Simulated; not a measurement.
RbNaI2 at 5 levels of theory: results, times and hardware

The system is a crystal of composition RbNaI2. A run at the G₀W₀@PBE level (4 atoms, 4×4×4 k mesh) took 7.0 min, on 2 threads of an Arm Neoverse V1. Every run below took under ten minutes.

Cell: 4 atoms, space group R-3m, edges of 8.605 Å, angles of 32.8°, 41.51 Å³ per atom. Single points, computed with an electronic-structure code. Settings: no spin polarisation.

Method    Basis        k mesh  Gap (eV)  Pressure (GPa)  Largest force (eV/Å)  Wall time  Hardware                    Notes
PBE       PAW, 420 eV  6×6×6   3.65      0.4             0.000                 6.2 s      2 threads, Arm Neoverse V1  also forces, stress and bands on a path
PBEsol    PAW, 420 eV  4×4×4   3.51      −0.5            0.018                 2.3 s      4 threads, Arm Neoverse N1  also forces and stress
r²SCAN    PAW, 500 eV  6×6×6   4.31      0.0             0.005                 10 s       2 threads, Arm Neoverse V1  also forces and stress
HSE06     PAW, 420 eV  4×4×4   4.65      0.2             0.006                 70 s       4 threads, Arm Neoverse N1  also forces and stress
G₀W₀@PBE  PAW, 420 eV  4×4×4   5.53      –               –                     7.0 min    2 threads, Arm Neoverse V1  269 empty bands; screening to 80 eV; contour deformation

With matching settings and hardware, HSE06 took about 31 times as long as PBEsol. No ratio to PBEsol is drawn for r²SCAN or G₀W₀@PBE, since the runs differ in hardware and settings. The gap is 1.14 eV wider with HSE06 than with PBEsol. The 5.53 eV of G₀W₀@PBE is a quasiparticle gap; its starting point has 3.65 eV.

The G₀W₀@PBE run was launched with:
    dft run input.yaml --threads 2 --pin off --max-ram 3686MiB --backend cpu --events-out ev --progress --plain --runs-dir out

Each time is the wall time of a single run on a shared host, where other jobs can slow it. The times of the program are those of a development build of December 2026. Gaps are read on the k mesh, which can miss the band edges. Results belong to these settings; their convergence is not shown here.
